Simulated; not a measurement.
# How long does B2PLYP take for CH6AlOSi?

CH6AlOSi (SMILES [CH3][Al]=[O].[SiH3+]) has 10 atoms, and is taken here with a charge of +1 and with spin multiplicity 1. A run at the B2PLYP/aug-pcseg-1 level (154 basis functions) needed 33 s, on 1 thread of an Intel Xeon at 2.5 GHz (Skylake/Cascade Lake).

Neighbour distances: Al–O 1.60 Å, Al–C 1.93 Å, Si–H 1.47 Å, C–H 1.09 Å. No bond of normal length joins CH3AlO and SiH3, which come within 2.48 Å. Single points, computed with an electronic-structure code. Settings: aug-pcseg-1 (154 functions). Hardware for each run: 1 thread of an Intel Xeon at 2.5 GHz (Skylake/Cascade Lake).

| Method | Energy (hartree) | Wall time | Notes |
| --- | --- | --- | --- |
| PBE | −648.02519 | 30 s |  |
| B97M-V | −648.25841 | 76 s |  |
| HF | −646.63435 | 3.9 s |  |
| B3LYP-D3(BJ)-ATM | −648.50620 | 31 s |  |
| HSE06-D4 | −648.04507 | 35 s |  |
| r²SCAN50-D3(BJ)-ATM | −648.24324 | 18 s |  |
| B2PLYP | −648.07895 | 33 s | 12 frozen orbitals |

At the same numerical settings on the same kind of machine, B2PLYP took about 1.9 times as long as r²SCAN50-D3(BJ)-ATM.

The B2PLYP run was launched with `dft run molecule.yaml --threads 1 --pin off --max-ram 2610MiB --events-out events.jsonl --progress --plain --runs-dir runs`.

Each time is the wall time of a single run on a shared host, where other jobs can slow it. The times of the program are those of a development build of December 2026. Unless noted, its times include a search for a lower state from other starts. The results hold for the settings shown, and need not be converged.
